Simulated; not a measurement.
# Timings for GaSiH3OF: LDA, CCSD(T) and more

GaSiH3OF (SMILES [F][Ga][O][SiH3]) has 7 atoms, and is taken here as neutral and with spin multiplicity 2. A run at the CCSD(T)/def2-TZVPP level (194 basis functions) finished in 64 s, on 4 threads of an Intel Xeon 6975P-C (Granite Rapids). Every run below took under five minutes.

Neighbour distances: Ga–F 1.76 Å, Ga–O 1.78 Å, Si–O 1.64 Å, Si–H 1.49 Å. Single points, computed with an electronic-structure code. Settings: unrestricted. Each run used 4 threads of an Intel Xeon 6975P-C (Granite Rapids).

| Method | Basis | Energy (hartree) | Correlation energy (hartree) | Dipole (D) | Wall time | Notes |
| --- | --- | --- | --- | --- | --- | --- |
| LDA | def2-TZVPP (194 functions) | −2385.99961 | – | – | 0.75 s |  |
| revPBE-D4 | def2-TZVPP (194 functions) | −2391.13082 | – | – | 1.2 s |  |
| B97M-V | def2-TZVPP (194 functions) | −2390.87563 | – | – | 4.3 s |  |
| r²SCAN-D4 | def2-TZVPP (194 functions) | −2391.27061 | – | 2.15 | 2.9 s | also forces |
| HSE06-D4 | def2-TZVPP (194 functions) | −2390.81557 | – | – | 2.1 s |  |
| LC-ωPBE | def2-TZVPP (194 functions) | −2390.93916 | – | – | 1.6 s |  |
| PBE0-D4 | def2-TZVPP (194 functions) | −2390.83016 | – | – | 1.9 s |  |
| PBE-QIDH | def2-TZVPP (194 functions) | −2390.38585 | – | – | 2.8 s | 16 frozen orbitals |
| MP2 | def2-QZVPP (363 functions) | −2389.58629 | −1.10787 | – | 9.0 s | 16 frozen orbitals |
| RPA@PBE | def2-TZVPP (194 functions) | −2389.62417 | −1.28815 | – | 3.1 s | 16 frozen orbitals |
| CCSD(T) | def2-TZVPP (194 functions) | −2389.27163 | −0.85240 | – | 64 s | 16 frozen orbitals |

No ratio to LDA/def2-TZVPP is drawn for the higher levels, because of different settings or searches for a lower state.

The CCSD(T)/def2-TZVPP run was launched with `dft run in.yaml --threads 4 --pin off --events-out ev --progress --plain --max-ram 10444MiB`.

Each time is the wall time of a single run on a shared host, where other jobs can slow it. The program was a development build of December 2026, and later builds may differ in speed. Unless noted, its times include a search for a lower state from other starts. The results hold for the settings shown, and need not be converged.
